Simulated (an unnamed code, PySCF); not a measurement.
# C4H5F: results and run times by method

C4H5F (SMILES FC1C=CC1) has 10 atoms, and is taken here as neutral and with spin multiplicity 1. A run at the MP2/def2-SVPD level (143 basis functions) finished in 87 s in PySCF, on 1 thread of an Intel Xeon at 2.7 GHz.

Neighbour distances: C–F 1.38 Å, C–C 1.33 to 1.55 Å, C–H 1.08 to 1.09 Å. Single points, computed with PySCF 2.14.0. Each run used 1 thread of an Intel Xeon at 2.7 GHz.

| Method | Basis | Energy (hartree) | Correlation energy (hartree) | HOMO–LUMO gap (eV) | Dipole (D) | Wall time | Notes |
| --- | --- | --- | --- | --- | --- | --- | --- |
| PBE | 6-31G* (80 functions) | −254.89544 | – | 5.55 | 1.59 | 48 s | also forces |
| HF | def2-SVP (95 functions) | −253.55971 | – | 14.36 | 2.23 | 16 s | also forces |
| B3LYP | 6-31G* (80 functions) | −255.20010 | – | 7.37 | 1.75 | 48 s | also forces |
| PBE0 | def2-SVP (95 functions) | −254.73887 | – | 7.74 | 1.84 | 50 s | also forces |
| B2PLYP | def2-TZVP (185 functions) | −255.11025 | – | – | – | 95 s | 5 frozen orbitals |
| MP2 | def2-SVPD (143 functions) | −254.31854 | −0.74458 | – | – | 87 s | 5 frozen orbitals; also forces |

With matching settings and hardware, B3LYP/6-31G* took about as long as PBE/6-31G*. No ratio to PBE/6-31G* is drawn for PBE0/def2-SVP, B2PLYP/def2-TZVP or MP2/def2-SVPD, since the runs differ in settings.

Neighbour distances at the start: C–F 1.38 Å, C–C 1.35 to 1.57 Å, C–H 1.10 to 1.11 Å. Geometry optimisation, computed with the unnamed code. Settings: def2-SVP (95 functions), r²SCAN-D4. Result: energy −254.87773 hartree, dipole 1.77 D.

The MP2/def2-SVPD run was launched with `OMP_NUM_THREADS=1 python input.py`.

Times are wall-clock times, each measured once on a shared host, where other jobs can slow it. Results belong to these settings; their convergence is not shown here.
